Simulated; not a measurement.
# GaSi2H6Cl at 2 levels of theory: results, times and hardware

GaSi2H6Cl (SMILES [SiH3][Ga]([SiH3])[Cl]) has 10 atoms, and is taken here as neutral and with spin multiplicity 3, which need not be its ground state. A run at the PBE0/def2-TZVPD level (240 basis functions) needed 15 s, on 2 threads of an Intel Xeon 6975P-C (Granite Rapids). Every run below took under a minute.

Neighbour distances: Ga–Cl 2.21 Å, Ga–Si 2.44 Å, Si–H 1.50 Å. Single point, computed with an electronic-structure code. Settings: def2-TZVPD (240 functions); unrestricted. PBE0 took 15 s on 2 threads of an Intel Xeon 6975P-C (Granite Rapids). Result: energy −2966.96112 hartree.

Another geometry was used too. Neighbour distances: Ga–Cl 2.13 Å, Ga–Si 2.45 Å, Si–H 1.48 Å. Single point, run with an electronic-structure code. Settings: def2-SVP (116 functions); unrestricted; no search from other starts. r²SCAN-D4 took 2.7 s on 2 threads of an Intel Xeon 6975P-C (Granite Rapids). Result: energy −2966.91657 hartree.

The PBE0/def2-TZVPD run was launched with `dft run input.yaml --threads 2 --pin off --max-ram 4350MiB --events-out events.jsonl --progress --plain --runs-dir runs`.

Each time is the wall time of a single run on a host shared with other jobs, which makes it rough. The program was a development build of December 2026, and later builds may differ in speed. Unless noted, its times include a search for a lower state from other starts. Results belong to these settings; their convergence is not shown here.
